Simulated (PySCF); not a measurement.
# EuN8H24: results and run times by method

EuN8H24 has 33 atoms, and is taken here with a charge of +3 and with spin multiplicity 1. A run at the PBE0 level (265 basis functions) took 33 s in PySCF, on 8 threads of an Arm Neoverse V1, building on an earlier run. Every run below took under a minute.

Neighbour distances: Eu–N 2.67 Å, N–H 1.04 Å. Single points with forces, computed with PySCF 2.14.0. Settings: Eu lcecp-1-SVP with ECP52, N def2-SVP, H def2-SVP (265 functions); density fitting; 6 f electrons in the core, outside the multiplicity; started from an earlier run. Hardware for each run: 8 threads of an Arm Neoverse V1.

| Method | Energy (hartree) | HOMO–LUMO gap (eV) | Wall time |
| --- | --- | --- | --- |
| BLYP | −486.54997 | 6.47 | 24 s |
| revPBE | −486.68744 | 6.58 | 23 s |
| M06-L | −486.77865 | 7.15 | 52 s |
| PBE0 | −486.26953 | 8.99 | 33 s |

No ratio to BLYP is drawn for M06-L or PBE0, because of a start from an earlier run.

The PBE0 run was launched with `OMP_NUM_THREADS=8 python run.py`.

Times are wall-clock times, each measured once on a host shared with other jobs, which makes it rough. Results belong to these settings; their convergence is not shown here.
